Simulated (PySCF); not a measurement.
# GeSi2NH9O: results and run times by method

GeSi2NH9O (SMILES [SiH3]O[SiH2][NH][GeH3]) has 14 atoms, and is taken here as neutral and with spin multiplicity 1. A TDDFT calculation at the PBE0/def2-SVPD level (201 basis functions) needed 28 s in PySCF, on 1 thread of an Arm Neoverse V1. Every run below took under a minute.

Neighbour distances include: Ge–N 1.81 Å, Si–O 1.62 Å, Si–N 1.73 Å, Ge–H 1.49 to 1.51 Å. TDDFT calculations with polarisability, run with PySCF 2.14.0 (with in-house routines). Settings: def2-SVPD (201 functions); density fitting. Hardware for each run: 1 thread of an Arm Neoverse V1.
- BP86 (3 singlets and 2 triplets): 26 s; lowest singlet excitation 5.46 eV, HOMO–LUMO gap 5.38 eV
- PBE0 (6 singlets and 2 triplets): 28 s; lowest singlet excitation 6.16 eV, HOMO–LUMO gap 7.43 eV

No ratio is drawn from the two times, since the runs differ in settings.

Times are wall-clock times, each measured once on a shared host, where other jobs can slow it. The results hold for the settings shown, and need not be converged.
